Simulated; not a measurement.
# What PBE and r²SCAN cost for Nb2ReRu

The system is a crystal of composition Nb2ReRu. A relaxation of cell and atoms at the r²SCAN level (4 atoms, 12×12×12 k mesh) needed 68 s, on 1 thread of an Intel Xeon Platinum 8488C (Sapphire Rapids).

Starting cell: 4 atoms, space group Fm-3m, edges of 4.510 Å, angles of 60°, 16.22 Å³ per atom. Relaxations of cell and atoms, computed with an electronic-structure code. Settings: a 12×12×12 k mesh; no spin polarisation.
- PBE (plane waves to 420 eV with PAW): 39 s on 1 thread of an Arm Neoverse V1; relaxed volume 16.19 Å³/atom, no gap
- r²SCAN (plane waves to 500 eV with PAW): 68 s on 1 thread of an Intel Xeon Platinum 8488C (Sapphire Rapids); relaxed volume 16.01 Å³/atom, no gap

No cost ratio is given, since the runs differ in hardware and settings.

The r²SCAN run was launched with `dft run input.yaml --threads 1 --pin off --max-ram 2560MiB --backend cpu --events-out ev --progress --plain --runs-dir out`.

Times are wall-clock times, each measured once on a shared host, where other jobs can slow it. The program was a development build of December 2026, and later builds may differ in speed. The results hold for the settings shown, and need not be converged.
